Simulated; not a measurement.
# Li at 2 levels of theory: results, times and hardware

The system is a crystal of composition Li. A run at the r²SCAN level (8 atoms, 8×6×8 k mesh) finished in 48 s, on 1 thread of an Intel Xeon 6975P-C (Granite Rapids).

Cell: 8 atoms, space group P6/mmm, edges of 5.082, 5.880 and 5.421 Å, angles of 90°, 20.25 Å³ per atom. Single points with forces, stress, DOS and populations, run with an electronic-structure code. Settings: an 8×6×8 k mesh; no spin polarisation. Hardware for each run: 1 thread of an Intel Xeon 6975P-C (Granite Rapids).
- PBE (plane waves to 420 eV with PAW): 28 s; no gap, pressure 0.0 GPa
- r²SCAN (plane waves to 500 eV with PAW): 48 s; no gap, pressure 0.5 GPa

No ratio is drawn from the two times, since the runs differ in settings.

The r²SCAN run was launched with `dft run input.yaml --threads 1 --pin off --max-ram 2560MiB --backend cpu --events-out ev --progress --plain --runs-dir out`.

Times are wall-clock times, each measured once on a shared host, where other jobs can slow it. The program was a development build of December 2026, and later builds may differ in speed. The results hold for the settings shown, and need not be converged.
